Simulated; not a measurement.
# The cost of calculations on C3H8MgSn

C3H8MgSn has 13 atoms, and is taken here as neutral and with spin multiplicity 1. A run at the CCSD(T)/def2-SVP level (126 basis functions) needed 66 s, on 2 threads of an Intel Xeon at 2.5 GHz (Skylake/Cascade Lake).

Neighbour distances include: Mg–Sn 2.80 Å, Sn–C 2.29 Å, Mg–C 2.39 Å, C–C 1.35 to 1.49 Å. Single points, run with an electronic-structure code. Settings: core potential. Each run used 2 threads of an Intel Xeon at 2.5 GHz (Skylake/Cascade Lake).

| Method | Basis | Energy (hartree) | Correlation energy (hartree) | Wall time | Notes |
| --- | --- | --- | --- | --- | --- |
| MP2 | def2-TZVPP (287 functions) | −532.27707 | −1.05320 | 32 s | 8 frozen orbitals |
| CCSD(T) | def2-SVP (126 functions) | −531.67598 | −0.66454 | 66 s | 8 frozen orbitals |

No cost ratio is given, since the runs differ in settings.

The CCSD(T)/def2-SVP run was launched with `dft run input.yaml --threads 2 --pin off --max-ram 4350MiB --events-out events.jsonl --progress --plain --runs-dir runs`.

Each time is the wall time of a single run on a host shared with other jobs, which makes it rough. The program was a development build of December 2026, and later builds may differ in speed. Unless noted, its times include a search for a lower state from other starts. Results belong to these settings; their convergence is not shown here.
